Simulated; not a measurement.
# CH3AlFLiO: results and run times by method

CH3AlFLiO (SMILES [Li][O][Al]([CH3])[F]) has 8 atoms, and is taken here as neutral and with spin multiplicity 3, which need not be its ground state. A run at the PBE0/def2-TZVPD level (204 basis functions) took 22 s, on 2 threads of an Arm Neoverse V2.

Neighbour distances include: Al–F 1.68 Å, Al–O 1.68 Å, Al–C 1.96 Å, Li–O 1.64 Å. Single point, run with an electronic-structure code. Settings: def2-TZVPD (204 functions); unrestricted. PBE0 took 22 s on 2 threads of an Arm Neoverse V2. Result: energy −464.69058 hartree.

Another geometry was used too. Neighbour distances include: Al–F 1.68 Å, Al–O 1.64 Å, Al–C 2.00 Å, Li–O 1.58 Å. Single point, computed with an electronic-structure code. Settings: def2-SVP (84 functions); unrestricted; no search from other starts. r²SCAN-D4 took 2.8 s on 2 threads of an Arm Neoverse V2. Result: energy −464.54957 hartree.

The PBE0/def2-TZVPD run was launched with `dft run input.yaml --threads 2 --pin off --max-ram 4350MiB --events-out events.jsonl --progress --plain --runs-dir runs`.

Times are wall-clock times, each measured once on a shared host, where other jobs can slow it. The times of the program are those of a development build of December 2026. Unless noted, its times include a search for a lower state from other starts. Results belong to these settings; their convergence is not shown here.
